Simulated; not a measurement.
# The cost of calculations on CF3NOZr

CF3NOZr has 7 atoms, and is taken here with a charge of +1 and with spin multiplicity 2. A run at the PBE0-DH/def2-TZVPP level (242 basis functions) finished in 3.4 min, on 4 threads of an AMD EPYC 7B13 (Zen 3). Every run below took under five minutes.

Neighbour distances: Zr–F 1.89 Å, Zr–N 2.03 Å, C–O 1.16 Å, C–N 1.20 Å. Single points, computed with an electronic-structure code. Settings: def2-TZVPP (242 functions); unrestricted; core potential.

| Method | Energy (hartree) | Wall time | Hardware | Notes |
| --- | --- | --- | --- | --- |
| PBE0 | −514.29813 | 3.7 min | 4 threads, AMD EPYC |  |
| PBE0-DH | −514.25550 | 3.4 min | 4 threads, AMD EPYC 7B13 (Zen 3) | 6 frozen orbitals; density fitting; also forces |

No cost ratio is given, since the runs differ in hardware and settings.

The PBE0-DH run was launched with `dft run in.yaml --threads 4 --pin off --events-out ev --progress --plain --max-ram 10444MiB`.

Times are wall-clock times, each measured once on a shared host, where other jobs can slow it. The program was a development build of December 2026, and later builds may differ in speed. Unless noted, its times include a search for a lower state from other starts. Results belong to these settings; their convergence is not shown here.
